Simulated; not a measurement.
What PBE and r²SCAN cost for Ga36CN35

The system is a supercell of composition Ga36CN35 with a charge of −1 per cell. A relaxation of the atoms at the r²SCAN level (72 atoms, 2×2×2 k mesh) finished in 63 s, on 16 threads of an Intel Xeon Platinum 8488C (Sapphire Rapids). Every run below took under five minutes.

Starting cell: 72 atoms, edges of 9.549, 9.549 and 10.367 Å, angles of 90°, 90° and 120°, 11.37 Å³ per atom. Relaxation of the atoms, run with an electronic-structure code. Settings: plane waves to 520 eV with PAW; a 2×2×2 k mesh; no spin polarisation. r²SCAN took 63 s on 16 threads of an Intel Xeon Platinum 8488C (Sapphire Rapids). Result: gap 2.01 eV.

Another structure of this composition, at the start: 72 atoms, edges of 9.655, 9.655 and 10.486 Å, angles of 90°, 90° and 120°, 11.76 Å³ per atom. Relaxation of the atoms, run with an electronic-structure code. Further output: fields on a grid. Settings: plane waves to 420 eV with PAW; a 2×2×2 k mesh; no spin polarisation. PBE took 4.0 min on 8 threads of an Intel Xeon at 2.5 GHz (Skylake/Cascade Lake). Result: gap 1.43 eV.

The r²SCAN run was launched with:
    dft run input.yaml --threads 16 --pin off --max-ram 32768MiB --backend cpu --events-out ev --progress --plain --runs-dir out

Each time is the wall time of a single run on a host shared with other jobs, which makes it rough. The times of the program are those of a development build of December 2026. Gaps lie between the cell's highest filled and lowest empty level on the k mesh. The results hold for the settings shown, and need not be converged.
